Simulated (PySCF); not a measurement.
# C12H10: results and run times by method

C12H10 (SMILES C#CC1=C(C=C)C(=C)C=CC=C1) has 22 atoms, and is taken here as neutral and with spin multiplicity 1. A run at the B3LYP/6-31G* level (188 basis functions) finished in 44 s in PySCF, on 1 thread of an AMD EPYC. Every run below took under five minutes.

Neighbour distances: C–C 1.20 to 1.47 Å, C–H 1.05 to 1.08 Å. NMR calculation with field gradients and fields on a grid, computed with PySCF 2.14.0 (with in-house routines). Settings: 6-31G* (188 functions); density fitting. ωB97X-D took 2.2 min on 1 thread of an AMD EPYC. Result: mean C shielding 77.0 ppm, mean H shielding 26.94 ppm, HOMO–LUMO gap 7.31 eV.

The geometry is the same as above. Single point, computed with PySCF 2.14.0 (with in-house routines). Settings: 6-31G* (188 functions); density fitting. B3LYP took 44 s on 1 thread of an AMD EPYC. Result: energy −463.12262 hartree, HOMO–LUMO gap 3.63 eV, dipole 0.37 D.

Each time is the wall time of a single run on a shared host, where other jobs can slow it. Results belong to these settings; their convergence is not shown here.
